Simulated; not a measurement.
# Timings for C22H66O9Si10: PBE, PBE0 and more

C22H66O9Si10 has 107 atoms, and is taken here with a charge of −1 and with spin multiplicity 2. A run at the PBE0-D4/def2-TZVP level (1727 basis functions) took 27 s, on one NVIDIA H100 GPU and 11 threads of an AMD EPYC 7R13 (Zen 3). Every run below took under a minute.

Neighbour distances: Si–O 1.66 to 1.68 Å, Si–C 1.86 to 1.88 Å, C–H 1.10 Å. Single points, run with an electronic-structure code. Settings: def2-TZVP (1727 functions); unrestricted; no search from other starts; density fitting. Each run used one NVIDIA H100 GPU and 11 threads of an AMD EPYC 7R13 (Zen 3).
- PBE-D4 (started from an earlier run): 18 s; energy −4448.63600 hartree
- B97M-V (started from an earlier run): 24 s; energy −4451.16839 hartree
- PBE0-D4: 27 s; energy −4449.09024 hartree

No ratio to PBE-D4 is drawn for B97M-V or PBE0-D4, because of different settings or a start from an earlier run. The highest filled level lies above zero in at least one run, where the extra charge is then held only by the finite basis.

The PBE0-D4 run was launched with `dft run in.yaml --threads 11 --pin off --events-out ev --progress --plain --max-ram 174080MiB --backend cuda --devices 0, --max-vram 75GiB`.

Times are wall-clock times, each measured once on a host shared with other jobs, which makes it rough. The program was a development build of December 2026, and later builds may differ in speed. Results belong to these settings; their convergence is not shown here.
